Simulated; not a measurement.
# What PBE and PBE0 cost for Cu3O2

Cu3O2 has 5 atoms, and is taken here with a charge of +1 and with spin multiplicity 1. A run at the PBE0-D4/def2-TZVP level (197 basis functions) took 16 s, on 4 threads of an Arm Neoverse V1, building on an earlier run. Every run below took under a minute.

Neighbour distances: Cu–Cu 3.25 Å, Cu–O 1.72 to 1.75 Å. Single points, run with an electronic-structure code. Settings: no search from other starts. Each one ran with 4 threads of an Arm Neoverse V1.

| Method | Basis | Energy (hartree) | HOMO–LUMO gap (eV) | Wall time | Notes |
| --- | --- | --- | --- | --- | --- |
| LDA | def2-TZVP (197 functions) | −5062.46786 | – | 1.6 s | started from an earlier run |
| PBE-D4 | def2-TZVP (197 functions) | −5070.93449 | – | 3.6 s | started from an earlier run; also forces |
| B97M-V | def2-TZVP (197 functions) | −5070.72234 | 0.12 | 12 s | started from an earlier run |
| r²SCAN-D4 | def2-TZVP (197 functions) | −5071.68646 | – | 6.5 s | started from an earlier run |
| HF | STO-3G (64 functions) | −5008.64809 | 9.38 | 4.2 s |  |
| PBE0-D4 | def2-TZVP (197 functions) | −5070.86116 | 1.99 | 16 s | started from an earlier run |
| r²SCANh-D4 | def2-TZVP (197 functions) | −5071.58870 | 0.79 | 11 s | started from an earlier run |

No ratio to PBE-D4/def2-TZVP is drawn for the higher levels, since the runs differ in settings.

The PBE0-D4/def2-TZVP run was launched with `dft run in.yaml --threads 4 --pin off --events-out ev --progress --plain --max-ram 4787MiB`.

Times are wall-clock times, each measured once on a shared host, where other jobs can slow it. The program was a development build of December 2026, and later builds may differ in speed. The results hold for the settings shown, and need not be converged.
